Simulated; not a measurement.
# The cost of calculations on VAg3O4

The system is a crystal of composition VAg3O4. A run at the HSE06 level (8 atoms, 4×4×4 k mesh) took 57 s, on one NVIDIA H100 GPU and 2 threads of an AMD EPYC 7R13 (Zen 3). Every run below took under five minutes.

Cell: 8 atoms, space group I-42m, edges of 6.035 Å, angles of 131.3°, 131.3° and 71.3°, 15.17 Å³ per atom. Single points with forces and stress, computed with an electronic-structure code. Settings: no spin polarisation.
- PBE (plane waves to 420 eV with PAW; 8×8×8 mesh; also bands on a path): 25 s on 2 threads of an AMD EPYC 7R13 (Zen 3); gap 0.53 eV, pressure 3.7 GPa, largest force 0.339 eV/Å
- r²SCAN (plane waves to 500 eV with PAW; 6×6×6 mesh): 23 s on 2 threads of an Arm Neoverse V1; gap 0.89 eV, pressure 0.0 GPa, largest force 0.001 eV/Å
- HSE06 (plane waves to 420 eV with PAW; 4×4×4 mesh; also bands on a path): 57 s on one NVIDIA H100 GPU and 2 threads of an AMD EPYC 7R13 (Zen 3); gap 2.02 eV, pressure 0.3 GPa, largest force 0.713 eV/Å
- PBE0 (plane waves to 420 eV with PAW; 4×4×4 mesh; also bands on a path and fields on a grid): 70 s on one NVIDIA H100 GPU and 2 threads of an AMD EPYC 7R13 (Zen 3); gap 2.76 eV, pressure 0.2 GPa, largest force 0.730 eV/Å

No ratio to PBE is drawn for r²SCAN, HSE06 or PBE0, since the runs differ in hardware and settings.

Starting cell: 8 atoms, space group I-42m, edges of 6.108 Å, angles of 131.3°, 131.3° and 71.4°, 15.75 Å³ per atom. Relaxation of cell and atoms, run with an electronic-structure code. Settings: plane waves to 500 eV with PAW; a 6×6×6 k mesh; no spin polarisation. r²SCAN took 58 s on 2 threads of an AMD EPYC 7R13 (Zen 3). Result: relaxed volume 15.17 Å³/atom, gap 0.89 eV.

The r²SCAN (relaxation) run was launched with `dft run input.yaml --threads 2 --pin off --max-ram 29491MiB --backend cpu --events-out ev --progress --plain --runs-dir out`.

Each time is the wall time of a single run on a host shared with other jobs, which makes it rough. Other jobs may have used the GPU too. The program was a development build of December 2026, and later builds may differ in speed. Gaps are read on the k mesh, which can miss the band edges. Results belong to these settings; their convergence is not shown here.
